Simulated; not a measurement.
# ZnGeH3F: results and run times by method

ZnGeH3F (SMILES [F][Zn][GeH3]) has 6 atoms, and is taken here as neutral and with spin multiplicity 3, which need not be its ground state. A run at the PBE0/def2-TZVPD level (172 basis functions) needed 3.0 min, on 1 thread of an Arm Neoverse V2. Every run below took under five minutes.

Neighbour distances: Zn–Ge 2.37 Å, Zn–F 1.77 Å, Ge–H 1.54 Å. Single point, run with an electronic-structure code. Settings: def2-TZVPD (172 functions); unrestricted. PBE0 took 3.0 min on 1 thread of an Arm Neoverse V2. Result: energy −3957.32041 hartree.

Another geometry was used too. Neighbour distances: Zn–Ge 2.34 Å, Zn–F 1.71 Å, Ge–H 1.49 to 1.50 Å. Single point, run with an electronic-structure code. Settings: def2-SVP (92 functions); unrestricted; no search from other starts. r²SCAN-D4 took 4.5 s on 1 thread of an Arm Neoverse V2. Result: energy −3957.24336 hartree.

The PBE0/def2-TZVPD run was launched with `dft run input.yaml --threads 1 --pin off --max-ram 2610MiB --events-out events.jsonl --progress --plain --runs-dir runs`.

Times are wall-clock times, each measured once on a host shared with other jobs, which makes it rough. The program was a development build of December 2026, and later builds may differ in speed. Unless noted, its times include a search for a lower state from other starts. The results hold for the settings shown, and need not be converged.
